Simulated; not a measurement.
# B4N3 at 8 levels of theory: results, times and hardware

B4N3 has 7 atoms, and is taken here with a charge of +1 and with spin multiplicity 1. A run at the MP2/def2-TZVP level (217 basis functions) needed 2.4 s, on 4 threads of an Arm Neoverse V2, building on an earlier run. Every run below took under ten seconds.

Neighbour distances: B–N 1.27 to 1.33 Å. Single points, computed with an electronic-structure code. Settings: no search from other starts. Each one ran with 4 threads of an Arm Neoverse V2.

| Method | Basis | Energy (hartree) | Correlation energy (hartree) | HOMO–LUMO gap (eV) | Wall time | Notes |
| --- | --- | --- | --- | --- | --- | --- |
| PBE-D4 | def2-TZVP (217 functions) | −263.06942 | – | 0.00 | 1.4 s | started from an earlier run; also forces |
| r²SCAN-D4 | def2-TZVP (217 functions) | −263.24208 | – | 0.01 | 2.5 s | started from an earlier run |
| HF | STO-3G (35 functions) | −258.29977 | – | 1.69 | 0.10 s |  |
| PBE0-D4 | def2-TZVP (217 functions) | −263.04064 | – | 0.42 | 2.3 s | started from an earlier run |
| r²SCAN0-D4 | def2-TZVP (217 functions) | −263.17395 | – | 0.42 | 2.8 s | started from an earlier run |
| r²SCANh-D4 | def2-TZVP (217 functions) | −263.21427 | – | 0.17 | 2.8 s | started from an earlier run |
| B2PLYP | def2-TZVP (217 functions) | −263.36981 | – | – | 2.7 s | 7 frozen orbitals; started from an earlier run |
| MP2 | def2-TZVP (217 functions) | −263.06868 | −1.31333 | – | 2.4 s | 7 frozen orbitals; started from an earlier run |

No ratio to PBE-D4/def2-TZVP is drawn for the higher levels, since the runs differ in settings.

The MP2/def2-TZVP run was launched with `dft run in.yaml --threads 4 --pin off --events-out ev --progress --plain --max-ram 4787MiB`.

Each time is the wall time of a single run on a host shared with other jobs, which makes it rough. The program was a development build of December 2026, and later builds may differ in speed. Results belong to these settings; their convergence is not shown here.
